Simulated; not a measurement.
# How long does CCSD(T) take for GaBHOF?

GaBHOF (SMILES O=[B][GaH][F]) has 5 atoms, and is taken here as neutral and with spin multiplicity 1. A run at the CCSD(T)/def2-TZVPP level (155 basis functions) needed 75 s, on 1 thread of an Arm Neoverse V1. Every run below took under five minutes.

Neighbour distances: Ga–F 1.75 Å, Ga–B 2.06 Å, B–O 1.21 Å, Ga–H 1.55 Å. Single points, computed with an electronic-structure code. Each run used 1 thread of an Arm Neoverse V1.
- PBE0 (def2-TZVPD, 180 functions; also forces): 7.8 s; energy −2125.07463 hartree, HOMO–LUMO gap 6.93 eV, dipole 2.92 D
- CCSD(T) (def2-TZVPP, 155 functions; 12 frozen orbitals): 75 s; energy −2123.81361 hartree, correlation energy −0.82363 hartree

No ratio is drawn from the two times, since the runs differ in settings.

Another geometry was used too. Neighbour distances: Ga–F 1.75 Å, Ga–B 2.07 Å, B–O 1.19 Å, Ga–H 1.57 Å. Single point, run with an electronic-structure code. Settings: def2-SVP (79 functions); no search from other starts. r²SCAN-D4 took 2.0 s on 1 thread of an Arm Neoverse V1. Result: energy −2124.94602 hartree.

The CCSD(T)/def2-TZVPP run was launched with `dft run input.yaml --threads 1 --pin off --max-ram 2610MiB --events-out events.jsonl --progress --plain --runs-dir runs`.

Each time is the wall time of a single run on a shared host, where other jobs can slow it. The program was a development build of December 2026, and later builds may differ in speed. Unless noted, its times include a search for a lower state from other starts. Results belong to these settings; their convergence is not shown here.
